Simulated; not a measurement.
# Timings for B64P63: r²SCAN and HSE06

The system is a supercell of composition B64P63 with a charge of +3 per cell. A run at the HSE06 level (127 atoms, 1×1×1 shifted k mesh) needed 28 s, on one NVIDIA H100 GPU and 4 threads of an AMD EPYC 7R13 (Zen 3).

Cell: 127 atoms, edges of 12.864 Å, angles of 60°, 11.85 Å³ per atom. Single points with forces, run with an electronic-structure code. Settings: a 1×1×1 shifted k mesh; no spin polarisation. Each one ran with one NVIDIA H100 GPU and 4 threads of an AMD EPYC 7R13 (Zen 3).
- r²SCAN (plane waves to 500 eV with PAW (an earlier set)): 6.5 s; gap 0.44 eV, largest force 0.215 eV/Å
- HSE06 (plane waves to 420 eV with PAW (an earlier set)): 28 s; gap 0.92 eV, largest force 0.183 eV/Å

No cost ratio is given, since the runs differ in settings.

Times are wall-clock times, each measured once on a shared host, where other jobs can slow it. Other jobs may have used the GPU too. The times of the program are those of a development build of December 2026. Gaps lie between the cell's highest filled and lowest empty level on the k mesh. Results belong to these settings; their convergence is not shown here.
